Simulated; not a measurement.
# How long does r²SCAN take for BiSCl?

The system is a crystal of composition BiSCl. A relaxation of cell and atoms at the r²SCAN+rVV10 level (6 atoms, 6×6×4 k mesh) needed 68 s, on 2 threads of an Arm Neoverse V2. Every run below took under five minutes.

Starting cell: 6 atoms, space group P4/nmm, edges of 4.596, 4.596 and 6.973 Å, angles of 90°, 24.55 Å³ per atom. Relaxation of cell and atoms, computed with an electronic-structure code. Settings: plane waves to 500 eV with PAW; a 6×6×4 k mesh; no spin polarisation. r²SCAN+rVV10 took 68 s on 2 threads of an Arm Neoverse V2. Result: relaxed volume 24.95 Å³/atom, gap 0.72 eV.

Starting cell: 6 atoms, space group P4/nmm, edges of 4.516, 4.516 and 7.971 Å, angles of 90°, 27.09 Å³ per atom. Relaxation of cell and atoms, run with an electronic-structure code. Settings: plane waves to 420 eV with PAW; a 6×6×4 k mesh; no spin polarisation. PBEsol took 25 s on 2 threads of an AMD EPYC 7B13 (Zen 3). Result: relaxed volume 22.11 Å³/atom, gap 1.17 eV.

The r²SCAN+rVV10 run was launched with `dft run input.yaml --threads 2 --pin off --max-ram 2211MiB --backend cpu --events-out ev --progress --plain --runs-dir out`.

Each time is the wall time of a single run on a shared host, where other jobs can slow it. The times of the program are those of a development build of December 2026. Gaps are read on the k mesh, which can miss the band edges. Results belong to these settings; their convergence is not shown here.
